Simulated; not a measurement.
# The cost of calculations on AlSi2NH6

AlSi2NH6 has 10 atoms, and is taken here with a charge of −1 and with spin multiplicity 2. A run at the B2GP-PLYP/def2-mTZVP level (103 basis functions) needed 29 s, on 2 threads of an Arm Neoverse N1. Every run below took under a minute.

Neighbour distances include: Si–Si 2.34 Å, Al–Si 2.31 Å, Si–N 1.77 Å, Al–N 1.77 Å. Single point with forces, run with an electronic-structure code. Settings: cc-pVTZ (216 functions); unrestricted. revPBE0 took 52 s on 2 threads of an Arm Neoverse N1. Result: energy −879.62974 hartree.

Another geometry was used too. Neighbour distances include: Si–Si 2.60 Å, Al–Si 2.08 Å, Si–N 1.59 Å, Al–N 1.63 Å. The geometry need not be a minimum. Single point with forces, computed with an electronic-structure code. Settings: def2-mTZVP (103 functions); unrestricted. B2GP-PLYP (16 frozen orbitals) took 29 s on 2 threads of an Arm Neoverse N1. Result: energy −879.03212 hartree.

The B2GP-PLYP/def2-mTZVP run was launched with `dft run in.yaml --threads 2 --pin off --events-out ev --progress --plain --max-ram 4352MiB`.

Each time is the wall time of a single run on a host shared with other jobs, which makes it rough. The program was a development build of December 2026, and later builds may differ in speed. Unless noted, its times include a search for a lower state from other starts. The results hold for the settings shown, and need not be converged.
